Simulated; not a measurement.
# The cost of calculations on Mg3O4

Mg3O4 has 7 atoms, and is taken here as neutral and with spin multiplicity 3, which need not be its ground state. A run at the PBE-QIDH/def2-TZVPD level (265 basis functions) took 30 s, on 4 threads of an Arm Neoverse V1, building on an earlier run. Every run below took under five minutes.

Neighbour distances: Mg–Mg 2.86 to 3.17 Å, Mg–O 1.83 to 2.01 Å, O–O 1.54 Å. Single points, computed with an electronic-structure code. Settings: def2-TZVPD (265 functions); unrestricted; no search from other starts. Each run used 4 threads of an Arm Neoverse V1.
- PBE-D4 (started from an earlier run): 18 s; energy −900.64527 hartree
- PBE0-D4: 71 s; energy −900.64575 hartree
- PBE-QIDH (7 frozen orbitals; started from an earlier run): 30 s; energy −900.48755 hartree

No ratio to PBE-D4 is drawn for PBE0-D4 or PBE-QIDH, because of different settings or a start from an earlier run.

The PBE-QIDH run was launched with `dft run in.yaml --threads 4 --pin off --events-out ev --progress --plain --max-ram 4787MiB`.

Times are wall-clock times, each measured once on a shared host, where other jobs can slow it. The program was a development build of December 2026, and later builds may differ in speed. Results belong to these settings; their convergence is not shown here.
